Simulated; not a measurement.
# What PBE and r²SCAN cost for MnAl26N27

The system is a supercell of composition MnAl26N27 with a charge of +1 per cell. A run at the r²SCAN level (54 atoms, 3×3×3 k mesh) finished in 2.1 min, on 1 thread of an Intel Xeon 6975P-C (Granite Rapids). Every run below took under five minutes.

Starting cell: 54 atoms, edges of 8.354 Å, angles of 60°, 7.63 Å³ per atom. Relaxation of the atoms, run with an electronic-structure code. Further output: populations and field gradients. Settings: plane waves to 420 eV with PAW; a 3×3×3 k mesh; spin-polarised. PBE took 2.0 min on 1 thread of an Intel Xeon 6975P-C (Granite Rapids). Result: gap 1.16 eV, net moment 3.00 μB.

Cell: 54 atoms, edges of 8.354 Å, angles of 60°, 7.63 Å³ per atom. Its atoms' positions may differ from those above. Single point with forces, stress, populations and field gradients, computed with an electronic-structure code. Settings: plane waves to 500 eV with PAW; a 3×3×3 k mesh; spin-polarised. r²SCAN took 2.1 min on 1 thread of an Intel Xeon 6975P-C (Granite Rapids). Result: gap 1.78 eV, largest force 0.047 eV/Å, net moment 3.00 μB.

The r²SCAN run was launched with `dft run input.yaml --threads 1 --pin off --max-ram 3072MiB --backend cpu --events-out ev --progress --plain --runs-dir out`.

Each time is the wall time of a single run on a shared host, where other jobs can slow it. The program was a development build of December 2026, and later builds may differ in speed. With spin, its times can include a search for a lower state. Gaps lie between the cell's highest filled and lowest empty level on the k mesh. The results hold for the settings shown, and need not be converged.
